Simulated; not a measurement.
# The cost of calculations on CuH6

CuH6 has 7 atoms, and is taken here with a charge of +1 and with spin multiplicity 1. A geometry optimisation at the ωB97X-V/def2-TZVPP level (148 basis functions) finished in 32 s, on 4 threads of an Intel Xeon Platinum 8259CL (Cascade Lake). Every run below took under a minute.

Neighbour distances at the start: Cu–H 1.79 Å. Geometry optimisation, run with an electronic-structure code. Settings: def2-TZVPP (148 functions). ωB97X-V took 32 s on 4 threads of an Intel Xeon Platinum 8259CL (Cascade Lake). Result: energy −1643.63982 hartree.

Neighbour distances at the start: Cu–H 1.77 Å. Geometry optimisation, computed with an electronic-structure code. Settings: def2-TZVPP (148 functions). PBE took 5.1 s on 4 threads of an Intel Xeon Platinum 8259CL (Cascade Lake). Result: energy −1643.54167 hartree.

The ωB97X-V run was launched with `dft run input.yaml --threads 4 --pin off --max-ram 12288MiB --backend cpu --events-out ev --progress --plain --runs-dir out`.

Each time is the wall time of a single run on a host shared with other jobs, which makes it rough. The program was a development build of December 2026, and later builds may differ in speed. Unless noted, its times include a search for a lower state from other starts. Results belong to these settings; their convergence is not shown here.
